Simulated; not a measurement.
# The cost of calculations on CaSnN2

The system is a crystal of composition CaSnN2. A run at the G₀W₀@PBE level (4 atoms, 4×4×4 k mesh) finished in 11 min, on 2 threads of an Intel Xeon Platinum 8488C (Sapphire Rapids).

Cell: 4 atoms, space group P-4m2, edges of 3.468, 3.468 and 5.474 Å, angles of 90°, 16.46 Å³ per atom. Single points, computed with an electronic-structure code. Settings: no spin polarisation. Each run used 2 threads of an Intel Xeon Platinum 8488C (Sapphire Rapids).

| Method | Basis | k mesh | Gap (eV) | Pressure (GPa) | Largest force (eV/Å) | Wall time | Notes |
| --- | --- | --- | --- | --- | --- | --- | --- |
| PBE | PAW, 420 eV | 8×8×6 | 0.47 | 2.8 | 0.276 | 4.9 s | also forces, stress and bands on a path |
| r²SCAN | PAW, 500 eV | 8×8×6 | 0.78 | 0.0 | 0.000 | 7.8 s | also forces, stress, bands on a path and fields on a grid |
| HF | PAW, 420 eV | 6×6×4 | 8.12 | 0.4 | 0.974 | 94 s | also forces, stress and bands on a path |
| HSE06 | PAW, 420 eV | 6×6×4 | 1.49 | −0.9 | 0.142 | 85 s | also forces, stress, bands on a path and fields on a grid |
| PBE0 | PAW, 420 eV | 6×6×4 | 2.16 | −1.0 | 0.152 | 80 s | also forces, stress and bands on a path |
| G₀W₀@PBE | PAW, 420 eV | 4×4×4 | 1.04 | – | – | 11 min | 487 empty bands; screening to 220 eV; contour deformation |

With matching settings and hardware, PBE0 took about 0.85 times as long as HF. A ratio under one can come from fewer iterations or a quieter host. No ratio to HF is drawn for HSE06 or G₀W₀@PBE, since the runs differ in settings. The 1.04 eV of G₀W₀@PBE is a quasiparticle gap; its starting point has 0.46 eV.

The starting cell is the same as above. Relaxation of cell and atoms, computed with an electronic-structure code. Settings: plane waves to 420 eV with PAW; a 4×4×4 k mesh; no spin polarisation. HSE06 took 61 s on 2 threads of an Intel Xeon Platinum 8488C (Sapphire Rapids). Result: relaxed volume 16.35 Å³/atom, gap 1.53 eV.

Starting cell: 4 atoms, space group P-4m2, edges of 3.502, 3.502 and 5.499 Å, angles of 90°, 16.86 Å³ per atom. Relaxations of cell and atoms, computed with an electronic-structure code. Settings: a 6×6×4 k mesh; no spin polarisation. Hardware for each run: 2 threads of an Intel Xeon Platinum 8488C (Sapphire Rapids).

| Method | Basis | Relaxed volume (Å³/atom) | Gap (eV) | Wall time |
| --- | --- | --- | --- | --- |
| LDA | PAW, 420 eV | 15.85 | 0.50 | 9.6 s |
| r²SCAN | PAW, 500 eV | 16.46 | 0.77 | 20 s |

No cost ratio is given, since the runs differ in settings.

The G₀W₀@PBE run was launched with `dft run input.yaml --threads 2 --pin off --max-ram 2211MiB --backend cpu --events-out ev --progress --plain --runs-dir out`.

Times are wall-clock times, each measured once on a shared host, where other jobs can slow it. The times of the program are those of a development build of December 2026. Gaps are read on the k mesh, which can miss the band edges. Results belong to these settings; their convergence is not shown here.
